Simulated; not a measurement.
Timings for BSi2H: PBE, CCSDT(Q) and more

BSi2H has 4 atoms, and is taken here as neutral and with spin multiplicity 1. A run at the CCSDT(Q)/cc-pVDZ level (55 basis functions) took 16 s, on 1 thread of an Arm Neoverse V1. Every run below took under a minute.

Neighbour distances: Si–Si 2.19 Å, B–Si 1.81 to 2.21 Å, B–H 1.19 Å. Single points, computed with an electronic-structure code. Settings: cc-pVDZ (55 functions). Each one ran with 1 thread of an Arm Neoverse V1.

Method          Energy (hartree)  Correlation energy (hartree)  Dipole (D)  Wall time  Notes
PBE             −603.98359        –                             –           7.0 s      unrestricted
revPBE          −604.19891        –                             –           12 s       unrestricted
r²SCAN          −604.24273        –                             0.18        19 s       unrestricted; also forces
HF              −603.00450        –                             –           2.8 s      unrestricted
B3LYP           −604.35169        –                             –           5.0 s      unrestricted
BHLYP           −604.29241        –                             –           7.0 s      unrestricted
PBE0            −604.03572        –                             0.19        8.0 s      unrestricted; also forces
B2PLYP          −604.03122        –                             –           8.5 s      11 frozen orbitals; unrestricted
MP2             −603.23828        −0.23378                      –           3.9 s      11 frozen orbitals; unrestricted; also forces
RPA@PBE         −603.43086        −0.45901                      –           12 s       11 frozen orbitals; unrestricted
SC-NEVPT2(8,8)  −603.24994        –                             –           10 s       frozen core
CCSD(T)         −603.30192        −0.30745                      –           3.1 s      11 frozen orbitals; also forces
CCSDT(Q)        −603.30522        −0.31075                      –           16 s       11 frozen orbitals

On like hardware and at like settings, CCSDT(Q) took about 1.6 times as long as SC-NEVPT2(8,8). No ratio to SC-NEVPT2(8,8) is drawn for CCSD(T), since the runs differ in settings. ⟨S²⟩ of the unrestricted determinant reaches 0.78, against 0.00 for a pure spin state. CCSDT(Q) lies 3.30 millihartree below CCSD(T).

The CCSDT(Q) run was launched with:
    dft run in.yaml --threads 1 --pin off --events-out ev --progress --plain --max-ram 2393MiB

Times are wall-clock times, each measured once on a host shared with other jobs, which makes it rough. The times of the program are those of a development build of December 2026. Unless noted, its times include a search for a lower state from other starts. The results hold for the settings shown, and need not be converged.
